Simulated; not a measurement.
# Pt2Au3: results and run times by method

Pt2Au3 has 5 atoms, and is taken here with a charge of +1 and with spin multiplicity 1. A run at the CCSD(T)/def2-SVP level (160 basis functions) finished in 14 min, on 4 threads of an Intel Xeon at 2.5 GHz, building on an earlier run.

Neighbour distances: Au–Au 2.69 Å, Pt–Au 2.54 to 2.69 Å, Pt–Pt 2.44 Å. Single points, run with an electronic-structure code. Settings: no search from other starts; core potential; started from an earlier run. Each one ran with 4 threads of an Intel Xeon at 2.5 GHz.

| Method | Basis | Energy (hartree) | Correlation energy (hartree) | HOMO–LUMO gap (eV) | Wall time | Notes |
| --- | --- | --- | --- | --- | --- | --- |
| LDA | def2-TZVP (200 functions) | −644.81346 | – | 0.03 | 6.5 s |  |
| PBE-D4 | def2-TZVP (200 functions) | −645.95171 | – | 0.12 | 9.1 s | also forces |
| r²SCAN-D4 | def2-TZVP (200 functions) | −645.99475 | – | 0.39 | 14 s |  |
| B3LYP-D4 | def2-TZVP (200 functions) | −645.95127 | – | 1.86 | 14 s |  |
| BHLYP-D4 | def2-TZVP (200 functions) | −644.99926 | – | 4.35 | 22 s |  |
| PBE0-D4 | def2-TZVP (200 functions) | −645.67956 | – | 2.30 | 15 s |  |
| MP2 | def2-TZVP (200 functions) | −643.21417 | −2.20102 | – | 82 s | no frozen orbitals |
| CCSD(T) | def2-SVP (160 functions) | −642.71068 | −1.73858 | – | 14 min | no frozen orbitals |

No ratio to PBE-D4/def2-TZVP is drawn for the higher levels, since the runs differ in settings.

The CCSD(T)/def2-SVP run was launched with `dft run in.yaml --threads 4 --pin off --events-out ev --progress --plain --max-ram 4787MiB`.

Times are wall-clock times, each measured once on a shared host, where other jobs can slow it. The program was a development build of December 2026, and later builds may differ in speed. The results hold for the settings shown, and need not be converged.
